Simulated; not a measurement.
How long does r²SCAN take for TiPd3?

The system is a crystal of composition TiPd3. A run at the r²SCAN level (4 atoms, 5×5×5 k mesh) needed 5.6 s, on 1 thread of an Intel Xeon Platinum 8488C (Sapphire Rapids).

Cell: 4 atoms, space group I4/mmm, edges of 3.890, 3.890 and 4.855 Å, angles of 66.4°, 66.4° and 90°, 15.14 Å³ per atom. Single point with forces and stress, computed with an electronic-structure code. Settings: plane waves to 500 eV with PAW; a 5×5×5 k mesh; no spin polarisation. r²SCAN took 5.6 s on 1 thread of an Intel Xeon Platinum 8488C (Sapphire Rapids). Result: no gap, pressure −3.7 GPa.

Another cell: 4 atoms, space group I4/mmm, edges of 3.555, 3.555 and 4.807 Å, angles of 68.3°, 68.3° and 90°, 12.95 Å³ per atom. Single point with forces, stress and fields on a grid, run with an electronic-structure code. Settings: plane waves to 420 eV with PAW; a 6×6×6 k mesh; no spin polarisation. PBE took 4.1 s on 1 thread of an Arm Neoverse V1. Result: no gap, pressure 43.8 GPa.

The r²SCAN run was launched with:
    dft run input.yaml --threads 1 --pin off --max-ram 2560MiB --backend cpu --events-out ev --progress --plain --runs-dir out

Times are wall-clock times, each measured once on a shared host, where other jobs can slow it. The times of the program are those of a development build of December 2026. The results hold for the settings shown, and need not be converged.
